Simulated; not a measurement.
# How long does r²SCAN take for In2SiS?

The system is a crystal of composition In2SiS. A run at the r²SCAN level (8 atoms, 8×8×8 k mesh) finished in 66 s, on 1 thread of an Intel Xeon Platinum 8488C (Sapphire Rapids). Every run below took under five minutes.

Cell: 8 atoms, space group I-42d, edges of 7.499 Å, angles of 132.6°, 132.6° and 69.3°, 28.04 Å³ per atom. Single points, computed with an electronic-structure code. Settings: an 8×8×8 k mesh; no spin polarisation. Hardware for each run: 1 thread of an Intel Xeon Platinum 8488C (Sapphire Rapids).

| Method | Basis | Gap (eV) | Pressure (GPa) | Largest force (eV/Å) | Wall time | Notes |
| --- | --- | --- | --- | --- | --- | --- |
| PBE | PAW, 420 eV | 0.39 | – | – | 66 s | started from an earlier run; also bands on a path |
| r²SCAN | PAW, 500 eV | 0.80 | −1.6 | 0.026 | 66 s | also forces and stress |

No ratio is drawn from the two times, since the runs differ in settings.

The r²SCAN run was launched with `dft run input.yaml --threads 1 --pin off --max-ram 2560MiB --backend cpu --events-out ev --progress --plain --runs-dir out`.

Each time is the wall time of a single run on a host shared with other jobs, which makes it rough. The times of the program are those of a development build of December 2026. Gaps are read on the k mesh, which can miss the band edges. Results belong to these settings; their convergence is not shown here.
